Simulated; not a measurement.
# The cost of calculations on ZnSe2

ZnSe2 has 3 atoms, and is taken here as neutral and with spin multiplicity 1. A run at the PBE0-D4/def2-TZVPD level (165 basis functions) finished in 14 s, on 4 threads of an Arm Neoverse V2, building on an earlier run. Every run below took under a minute.

Neighbour distances: Zn–Se 2.24 Å. Single points, computed with an electronic-structure code. Settings: def2-TZVPD (165 functions); no search from other starts; started from an earlier run. Each one ran with 4 threads of an Arm Neoverse V2.
- PBE-D4: 7.5 s; energy −6581.51803 hartree
- r²SCAN-D4: 19 s; energy −6582.45496 hartree
- PBE0-D4: 14 s; energy −6581.66483 hartree, HOMO–LUMO gap 1.00 eV

No ratio to PBE-D4 is drawn for r²SCAN-D4 or PBE0-D4, because of a start from an earlier run.

The PBE0-D4 run was launched with `dft run in.yaml --threads 4 --pin off --events-out ev --progress --plain --max-ram 3916MiB`.

Times are wall-clock times, each measured once on a host shared with other jobs, which makes it rough. The program was a development build of December 2026, and later builds may differ in speed. The results hold for the settings shown, and need not be converged.
